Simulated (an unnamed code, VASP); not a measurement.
# How long does r²SCAN take for Pb?

The system is a crystal of composition Pb. A run at the r²SCAN level (1 atom, 6×6×6 k mesh) needed 40 s in VASP, with 1 MPI rank on an Intel Xeon.

Cell: 1 atom, space group R-3m, edges of 3.262 Å, angles of 70.5°, 29.88 Å³ per atom. Single points, run with VASP 6.6.1. Settings: a 6×6×6 k mesh; no spin polarisation.
- PBEsol (plane waves to 500 eV with PAW (Pb_d)): 5.7 s with 1 MPI rank on an AMD EPYC (Zen 5); no gap, pressure 1.5 GPa
- r²SCAN (plane waves to 550 eV with PAW (Pb_d); also fields on a grid): 40 s with 1 MPI rank on an Intel Xeon; no gap, pressure 3.4 GPa

No ratio is drawn from the two times, since the runs differ in hardware and settings. The time of r²SCAN includes a first step with PBE, which took 8.3 s.

Starting cell: 1 atom, space group R-3m, edges of 3.607, 3.607 and 3.500 Å, angles of 90°, 59° and 120°, 31.69 Å³ per atom. Relaxation of the atoms and part of the cell, computed with the unnamed code. Settings: plane waves to 500 eV with PAW; a 12×12×12 k mesh; no spin polarisation. Result: relaxed volume 31.62 Å³/atom, no gap.

Each step of the r²SCAN (VASP) run was launched with `mpirun -np 1 vasp_std > vasp.out`.

Times are wall-clock times, each measured once on a shared host, where other jobs can slow it. The results hold for the settings shown, and need not be converged.
